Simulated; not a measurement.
# CH5AlB2: results and run times by method

CH5AlB2 has 9 atoms, and is taken here as neutral and with spin multiplicity 1. A run at the CCSD(T)/def2-TZVPP level (205 basis functions) finished in 45 s, on 2 threads of an Intel Xeon Platinum 8259CL (Cascade Lake). Every run below took under a minute.

Neighbour distances include: Al–B 2.24 to 2.25 Å, B–C 1.42 Å, B–B 1.53 Å, Al–H 1.58 to 1.59 Å. Single points, run with an electronic-structure code. Settings: def2-TZVPP (205 functions). Each run used 2 threads of an Intel Xeon Platinum 8259CL (Cascade Lake).

| Method | Energy (hartree) | Correlation energy (hartree) | HOMO–LUMO gap (eV) | Wall time | Notes |
| --- | --- | --- | --- | --- | --- |
| PBE-D4 | −332.89484 | – | – | 2.9 s |  |
| r²SCAN-D4 | −333.08329 | – | – | 5.5 s |  |
| B3LYP-D4 | −333.21792 | – | – | 4.3 s |  |
| PBE0-D4 | −332.93281 | – | 3.63 | 4.0 s |  |
| ωB97M-V | −333.09556 | – | – | 12 s |  |
| CCSD(T) | −332.49800 | −0.51522 | – | 45 s | 8 frozen orbitals |

At the same numerical settings on the same kind of machine, r²SCAN-D4 took about 1.9 times as long as PBE-D4, ωB97M-V about 4.0 times and CCSD(T) about 15 times.

The CCSD(T) run was launched with `dft run in.yaml --threads 2 --pin off --events-out ev --progress --plain --max-ram 4352MiB`.

Each time is the wall time of a single run on a shared host, where other jobs can slow it. The program was a development build of December 2026, and later builds may differ in speed. Unless noted, its times include a search for a lower state from other starts. The results hold for the settings shown, and need not be converged.
